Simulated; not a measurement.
# C4H11Ga: results and run times by method

C4H11Ga has 16 atoms, and is taken here with a charge of −1 and with spin multiplicity 2. A run at the PBE0-D4/def2-TZVPD level (301 basis functions) needed 6.0 s, on one NVIDIA H100 GPU and 2 threads of an AMD EPYC 7R13 (Zen 3).

Neighbour distances: Ga–C 1.99 Å, C–C 1.53 Å, Ga–H 1.60 Å, C–H 1.11 to 1.12 Å. Single points, run with an electronic-structure code. Settings: def2-TZVPD (301 functions); unrestricted; no search from other starts. Each run used one NVIDIA H100 GPU and 2 threads of an AMD EPYC 7R13 (Zen 3).

| Method | Energy (hartree) | Wall time | Notes |
| --- | --- | --- | --- |
| PBE-D4 | −2083.41433 | 3.6 s | started from an earlier run |
| CAM-B3LYP-D4 | −2083.95475 | 5.5 s | started from an earlier run |
| PBE0-D4 | −2083.48246 | 6.0 s |  |

No ratio to PBE-D4 is drawn for CAM-B3LYP-D4 or PBE0-D4, because of different settings or a start from an earlier run. The highest filled level lies above zero in at least one run, where the extra charge is then held only by the finite basis.

The PBE0-D4 run was launched with `dft run in.yaml --threads 2 --pin off --events-out ev --progress --plain --max-ram 32768MiB --backend cuda --devices 0, --max-vram 18GiB`.

Each time is the wall time of a single run on a host shared with other jobs, which makes it rough. Other jobs may have used the GPU too. The times of the program are those of a development build of December 2026. Results belong to these settings; their convergence is not shown here.
